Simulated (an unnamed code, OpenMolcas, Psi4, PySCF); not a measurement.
What PBE and full CI cost for ICl

ICl (SMILES ClI) has 2 atoms, and is taken here as neutral and with spin multiplicity 3, which need not be its ground state. A run at the full CI/STO-3G level (36 basis functions) took 0.30 s in the unnamed code, on 1 thread of an AMD EPYC 9R45 (Zen 5).

Neighbour distances: I–Cl 2.31 Å. Single points, run with the unnamed code. Settings: unrestricted.

Method    Basis                     Energy (hartree)  Correlation energy (hartree)  Wall time  Hardware                         Notes
PBE       def2-TZVP (87 functions)  −757.64530        –                             7.8 s      1 thread, Arm Neoverse V2        core potential
SVWN5     def2-TZVP (87 functions)  −755.95184        –                             6.9 s      1 thread, Arm Neoverse V2        core potential
r²SCAN    def2-TZVP (87 functions)  −757.92592        –                             17 s       1 thread, Arm Neoverse V2        core potential
HF        def2-TZVP (87 functions)  −756.08981        –                             2.8 s      1 thread, Arm Neoverse V2        core potential
B3LYP     def2-TZVP (87 functions)  −757.94890        –                             10 s       1 thread, Arm Neoverse V2        core potential
HSE06     def2-TZVP (87 functions)  −757.69171        –                             9.9 s      1 thread, Arm Neoverse V2        core potential
PBE0      def2-TZVP (87 functions)  −757.70056        –                             8.4 s      1 thread, Arm Neoverse V2        core potential
PBE-QIDH  def2-TZVP (87 functions)  −757.45439        –                             9.0 s      1 thread, Arm Neoverse V2        9 frozen orbitals; core potential
MP2       def2-TZVP (87 functions)  −756.75548        −0.66567                      3.6 s      1 thread, Arm Neoverse V2        9 frozen orbitals; core potential
RPA@PBE   def2-TZVP (87 functions)  −756.98120        −0.92161                      12 s       1 thread, Arm Neoverse V2        9 frozen orbitals; core potential
CCSD(T)   def2-TZVP (87 functions)  −756.76637        −0.67655                      21 s       1 thread, Arm Neoverse V2        9 frozen orbitals; core potential
CCSDT     STO-3G (36 functions)     −7305.16361       −0.01022                      0.50 s     1 thread, AMD EPYC 9R45 (Zen 5)  23 frozen orbitals
CCSDT(Q)  STO-3G (36 functions)     −7305.16361       −0.01022                      0.52 s     1 thread, AMD EPYC 9R45 (Zen 5)  23 frozen orbitals
CCSDTQ    STO-3G (36 functions)     −7305.16361       −0.01022                      2.2 s      1 thread, AMD EPYC 9R45 (Zen 5)  23 frozen orbitals
full CI   STO-3G (36 functions)     −7305.16361       –                             0.30 s     1 thread, AMD EPYC 9R45 (Zen 5)  23 frozen orbitals

No ratio to PBE/def2-TZVP is drawn for the higher levels, because of different hardware or settings or searches for a lower state. MP2/def2-TZVP gives 98 % of the correlation energy of CCSD(T)/def2-TZVP.

The geometry is the same as above. Single points, computed with Psi4 1.11. Settings: def2-TZVP (87 functions); unrestricted; core potential.

Method      Energy (hartree)  Correlation energy (hartree)  Dipole (D)  Notes
PBE         −757.64530        –                             1.04        also forces
r²SCAN      −757.92566        –                             1.22
HF          −756.08981        –                             2.32
PBE0        −757.70056        –                             1.35        also forces
DSD-PBEP86  −757.20667        –                             –           9 frozen orbitals; density fitting for correlation
MP2         −756.75548        −0.66567                      –           9 frozen orbitals
MP3         −756.73877        −0.64896                      –           9 frozen orbitals
CCSD        −756.74769        −0.65788                      –           9 frozen orbitals

MP2 gives 101 % of the correlation energy of CCSD.

The geometry is the same as above. Single points, computed with PySCF 2.14.0. Settings: def2-TZVP (87 functions); unrestricted; core potential. Each run used 1 thread of an Intel Xeon Platinum 8259CL (Cascade Lake).

Method   Energy (hartree)  Correlation energy (hartree)  Dipole (D)  Notes
PBE      −757.64530        –                             1.03
r²SCAN   −757.92592        –                             1.22
PBE0     −757.70056        –                             1.35
B2PLYP   −757.53617        –                             –           9 frozen orbitals
CCSD(T)  −756.76637        −0.67655                      –           9 frozen orbitals

The geometry is the same as above. Single points, run with OpenMolcas 26.06. Settings: def2-TZVP (87 functions); unrestricted; core potential. Hardware for each run: 1 thread of an Arm Neoverse V1.

Method  Energy (hartree)  Dipole (D)
PBE     −757.64530        1.04
r²SCAN  −757.92596        1.22
HF      −756.08981        2.32
PBE0    −757.70056        1.35

The full CI/STO-3G run was launched with:
    dft run run.yaml --threads 1 --pin off --max-ram 3480MiB --events-out events.jsonl --progress --plain --runs-dir runs

Times are wall-clock times, each measured once on a shared host, where other jobs can slow it. The unnamed code was a development build of December 2026, and later builds may differ in speed. Unless noted, its times include a search for a lower state from other starts. The results hold for the settings shown, and need not be converged.
